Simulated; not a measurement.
# B3Si: results and run times by method

B3Si has 4 atoms, and is taken here as neutral and with spin multiplicity 4, which need not be its ground state. A run at the CCSD(T)/def2-TZVPP level (135 basis functions) took 14 s, on 4 threads of an Arm Neoverse V1, building on an earlier run. Every run below took under a minute.

Neighbour distances: B–Si 1.95 Å, B–B 1.63 to 1.65 Å. Single points, run with an electronic-structure code. Settings: unrestricted; no search from other starts; started from an earlier run. Each one ran with 4 threads of an Arm Neoverse V1.

| Method | Basis | Energy (hartree) | Correlation energy (hartree) | Wall time | Notes |
| --- | --- | --- | --- | --- | --- |
| LDA | def2-TZVP (130 functions) | −361.82261 | – | 0.60 s |  |
| PBE-D4 | def2-TZVP (130 functions) | −363.55140 | – | 1.2 s |  |
| r²SCAN-D4 | def2-TZVP (130 functions) | −363.73957 | – | 2.6 s |  |
| HF | def2-TZVP (130 functions) | −362.75349 | – | 1.2 s |  |
| BHLYP-D4 | def2-TZVP (130 functions) | −363.75782 | – | 1.6 s |  |
| PBE0-D4 | def2-TZVP (130 functions) | −363.58137 | – | 1.4 s |  |
| ωB97X-V | def2-TZVP (130 functions) | −363.71653 | – | 5.5 s |  |
| MP2 | def2-TZVP (130 functions) | −363.08347 | −0.32997 | 0.95 s | 8 frozen orbitals |
| RPA@PBE | def2-TZVP (130 functions) | −363.33087 | −0.61716 | 1.8 s | 8 frozen orbitals |
| CCSD(T) | def2-TZVPP (135 functions) | −363.14618 | −0.39262 | 14 s | 8 frozen orbitals |

No ratio to PBE-D4/def2-TZVP is drawn for the higher levels, because of different settings or a start from an earlier run. The T1 diagnostic reaches 0.067, so coupled cluster is less dependable here than usual.

The CCSD(T)/def2-TZVPP run was launched with `dft run in.yaml --threads 4 --pin off --events-out ev --progress --plain --max-ram 3916MiB`.

Each time is the wall time of a single run on a host shared with other jobs, which makes it rough. The times of the program are those of a development build of December 2026. Results belong to these settings; their convergence is not shown here.
